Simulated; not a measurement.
# The cost of calculations on AlSi2H3Cl

AlSi2H3Cl has 7 atoms, and is taken here with a charge of −1 and with spin multiplicity 1. A run at the r²SCAN-D4/def2-SVPD level (123 basis functions) took 2.3 s, on 2 threads of an Intel Xeon Platinum 8259CL (Cascade Lake). Every run below took under ten seconds.

Neighbour distances: Al–Cl 2.08 Å, Si–Si 2.19 Å, Al–Si 2.58 Å, Al–H 1.59 to 1.61 Å. No bond of normal length joins AlSi2H2Cl and H, which come within 2.01 Å. Single points, computed with an electronic-structure code. Each run used 2 threads of an Intel Xeon Platinum 8259CL (Cascade Lake).
- r²SCAN-D4 (def2-SVPD, 123 functions; no search from other starts): 2.3 s; energy −1282.90371 hartree, HOMO–LUMO gap 0.81 eV
- HF (STO-3G, 39 functions): 0.26 s; energy −1266.25183 hartree

No cost ratio is given, since the runs differ in settings.

The r²SCAN-D4/def2-SVPD run was launched with `dft run input.yaml --threads 2 --pin off --max-ram 4350MiB --events-out events.jsonl --progress --plain --runs-dir runs`.

Times are wall-clock times, each measured once on a host shared with other jobs, which makes it rough. The program was a development build of December 2026, and later builds may differ in speed. Unless noted, its times include a search for a lower state from other starts. The results hold for the settings shown, and need not be converged.
